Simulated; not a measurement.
# Ga7P6H20 at 3 levels of theory: results, times and hardware

Ga7P6H20 has 33 atoms, and is taken here as neutral and with spin multiplicity 2. A run at the B3LYP-D4/def2-TZVP level (678 basis functions) needed 24 s, on one NVIDIA H100 GPU and 2 threads of an AMD EPYC 7R13 (Zen 3), building on an earlier run.

Neighbour distances: Ga–P 2.35 to 2.45 Å, Ga–H 1.58 to 1.61 Å, P–H 1.43 to 1.44 Å. Single points, computed with an electronic-structure code. Settings: def2-TZVP (678 functions); unrestricted; no search from other starts; density fitting. Each run used one NVIDIA H100 GPU and 2 threads of an AMD EPYC 7R13 (Zen 3).

| Method | Energy (hartree) | Wall time | Notes |
| --- | --- | --- | --- |
| PBE-D4 | −15531.40012 | 15 s | started from an earlier run |
| B3LYP-D4 | −15534.92344 | 24 s | started from an earlier run |
| PBE0-D4 | −15531.85941 | 45 s |  |

No ratio to PBE-D4 is drawn for B3LYP-D4 or PBE0-D4, because of different settings or a start from an earlier run.

The B3LYP-D4 run was launched with `dft run in.yaml --threads 2 --pin off --events-out ev --progress --plain --max-ram 32768MiB --backend cuda --devices 0, --max-vram 18GiB`.

Times are wall-clock times, each measured once on a shared host, where other jobs can slow it. Other jobs may have used the GPU too. The program was a development build of December 2026, and later builds may differ in speed. Results belong to these settings; their convergence is not shown here.
